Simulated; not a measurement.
# Ti24O47: results and run times by method

The system is a supercell of composition Ti24O47. A run at the HSE06 level (71 atoms, 1×1×1 shifted k mesh) finished in 35 s, on one NVIDIA H100 GPU and 4 threads of an AMD EPYC 7R13 (Zen 3).

Cell: 71 atoms, edges of 9.183, 9.183 and 8.817 Å, angles of 90°, 10.47 Å³ per atom. Single points with forces, populations and analysis of states, computed with an electronic-structure code. Settings: a 1×1×1 shifted k mesh; no spin polarisation; symmetry off. Each run used one NVIDIA H100 GPU and 4 threads of an AMD EPYC 7R13 (Zen 3).
- PBE (plane waves to 420 eV with PAW): 4.0 s; gap 0.09 eV, largest force 0.156 eV/Å
- r²SCAN (plane waves to 500 eV with PAW): 5.9 s; gap 0.11 eV, largest force 0.112 eV/Å
- HSE06 (plane waves to 420 eV with PAW): 35 s; gap 0.40 eV, largest force 0.346 eV/Å
- PBE0 (plane waves to 420 eV with PAW): 37 s; gap 1.06 eV, largest force 0.384 eV/Å

No ratio to PBE is drawn for r²SCAN, HSE06 or PBE0, because of different settings or a GPU on a shared host. From PBE to HSE06 the gap goes from 0.09 to 0.40 eV. At one k point in this cell, the results of HSE06 and PBE0 may be off.

The HSE06 run was launched with `dft run in.yaml --threads 4 --pin off --max-ram 42750MiB --runs-dir r --events-out ev --progress --plain --backend cuda --devices 0, --max-vram 37GiB`.

Times are wall-clock times, each measured once on a host shared with other jobs, which makes it rough. Other jobs may have used the GPU too. The times of the program are those of a development build of December 2026. Gaps lie between the cell's highest filled and lowest empty level on the k mesh. The 1×1×1 mesh is coarse, and a denser one would cost more. Results belong to these settings; their convergence is not shown here.
